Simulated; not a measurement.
# The cost of calculations on Sn26H30

Sn26H30 has 56 atoms, and is taken here with a charge of −1 and with spin multiplicity 2. A run at the PBE0-D4/def2-SVP level (826 basis functions) needed 48 s, on one NVIDIA H100 GPU and 11 threads of an AMD EPYC 7R13 (Zen 3).

Neighbour distances: Sn–Sn 2.82 to 2.83 Å, Sn–H 1.74 to 1.75 Å. Single points, run with an electronic-structure code. Settings: def2-SVP (826 functions); unrestricted; no search from other starts; density fitting; core potential. Each run used one NVIDIA H100 GPU and 11 threads of an AMD EPYC 7R13 (Zen 3).
- LDA (started from an earlier run): 11 s; energy −5581.70098 hartree
- PBE-D4 (started from an earlier run): 11 s; energy −5590.55618 hartree
- PBE0-D4: 48 s; energy −5590.85230 hartree

No ratio to PBE-D4 is drawn for PBE0-D4, since the runs differ in settings.

The PBE0-D4 run was launched with `dft run in.yaml --threads 11 --pin off --events-out ev --progress --plain --max-ram 174080MiB --backend cuda --devices 0, --max-vram 75GiB`.

Times are wall-clock times, each measured once on a shared host, where other jobs can slow it. The program was a development build of December 2026, and later builds may differ in speed. The results hold for the settings shown, and need not be converged.
